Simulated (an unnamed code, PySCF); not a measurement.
# How long does PBE0 take for C5H6O2Se?

C5H6O2Se (SMILES O=COC1C=C[Se]C1) has 14 atoms, and is taken here as neutral and with spin multiplicity 1. A TDDFT calculation at the PBE0/def2-SVPD level (235 basis functions) took 81 s in PySCF, on 1 thread of an Arm Neoverse N1.

Neighbour distances: C–Se 1.88 to 1.97 Å, C–O 1.20 to 1.45 Å, C–C 1.33 to 1.52 Å, C–H 1.08 to 1.10 Å. Single points, computed with the unnamed code. Hardware for each run: 4 threads of an Intel Xeon Platinum 8259CL (Cascade Lake).
- r²SCAN-D4 (def2-SVP, 160 functions; no search from other starts): energy −2745.38340 hartree
- HF (STO-3G, 59 functions): energy −2711.72849 hartree

Another geometry was used too. Neighbour distances: C–Se 1.88 to 1.97 Å, C–O 1.20 to 1.45 Å, C–C 1.33 to 1.53 Å, C–H 1.08 to 1.10 Å. TDDFT calculation with polarisability, run with PySCF 2.14.0 (with in-house routines). Settings: def2-SVPD (235 functions); density fitting. PBE0 (6 singlets and 2 triplets) took 81 s on 1 thread of an Arm Neoverse N1. Result: lowest singlet excitation 4.25 eV, HOMO–LUMO gap 5.67 eV.

The r²SCAN-D4/def2-SVP run was launched with `dft run input.yaml --threads 4 --pin off --max-ram 7830MiB --events-out events.jsonl --progress --plain --runs-dir runs`.

Each time is the wall time of a single run on a shared host, where other jobs can slow it. The unnamed code was a development build of December 2026. The results hold for the settings shown, and need not be converged.
